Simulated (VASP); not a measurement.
# The cost of calculations on BaAl2Si2O8

The system is a crystal of composition BaAl2Si2O8. A run at the r²SCAN level (13 atoms, 5×5×3 k mesh) needed 6.9 min in VASP, with 1 MPI rank on an AMD EPYC 9R45 (Zen 5). Every run below took under ten minutes.

Cell: 13 atoms, space group P-3m1, edges of 5.419, 5.419 and 7.919 Å, angles of 90°, 90° and 120°, 15.49 Å³ per atom. Single points with forces, stress and field gradients, computed with VASP 6.6.1. Settings: plane waves to 520 eV with PAW (Al, Ba_sv, O, Si); a 5×5×3 k mesh; no spin polarisation. Each run used 1 MPI rank on an AMD EPYC 9R45 (Zen 5).

| Method | Gap (eV) | Pressure (GPa) | Largest force (eV/Å) | Wall time |
| --- | --- | --- | --- | --- |
| PBE | 4.32 | −0.3 | 0.078 | 2.7 min |
| r²SCAN | 4.78 | −4.1 | 0.329 | 6.9 min |

No cost ratio is given, since the runs differ in settings. The gap is 0.46 eV wider with r²SCAN than with PBE. The time of r²SCAN includes a first step with PBE, which took 71 s.

Each step of the r²SCAN run was launched with `mpirun -np 1 vasp_std > vasp.out`.

Times are wall-clock times, each measured once on a host shared with other jobs, which makes it rough. Gaps are read on the k mesh, which can miss the band edges. Results belong to these settings; their convergence is not shown here.
